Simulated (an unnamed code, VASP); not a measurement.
Ga11Al12O15: results and run times by method

The system is an interface cell of composition Ga11Al12O15. A relaxation of the atoms at the r²SCAN+rVV10 level (38 atoms, 9×9×1 k mesh) finished in 4.7 min in the unnamed code, on 8 threads of an Intel Xeon 6975P-C (Granite Rapids).

Starting cell: 38 atoms, edges of 4.975, 4.975 and 32.347 Å, angles of 90°, 90° and 120°. Relaxation of the atoms, computed with the unnamed code. Further output: fields on a grid. Settings: plane waves to 500 eV with PAW (an earlier set); a 9×9×1 k mesh; no spin polarisation. r²SCAN+rVV10 took 4.7 min on 8 threads of an Intel Xeon 6975P-C (Granite Rapids). Result: no gap.

Another structure of this composition: 38 atoms, edges of 4.998, 4.998 and 32.447 Å, angles of 90°, 90° and 120°. Single point with forces and stress, run with VASP 6.6.1. Settings: plane waves to 520 eV with PAW (Al, Ga_d, O); a 6×6×1 k mesh; no spin polarisation; PBEsol. Result: no gap, largest force 0.060 eV/Å.

The r²SCAN+rVV10 run was launched with:
    dft run input.yaml --threads 8 --pin off --max-ram 24576MiB --backend cpu --events-out ev --progress --plain --runs-dir out

Each time is the wall time of a single run on a shared host, where other jobs can slow it. The times of the unnamed code are those of a development build of December 2026. The results hold for the settings shown, and need not be converged.
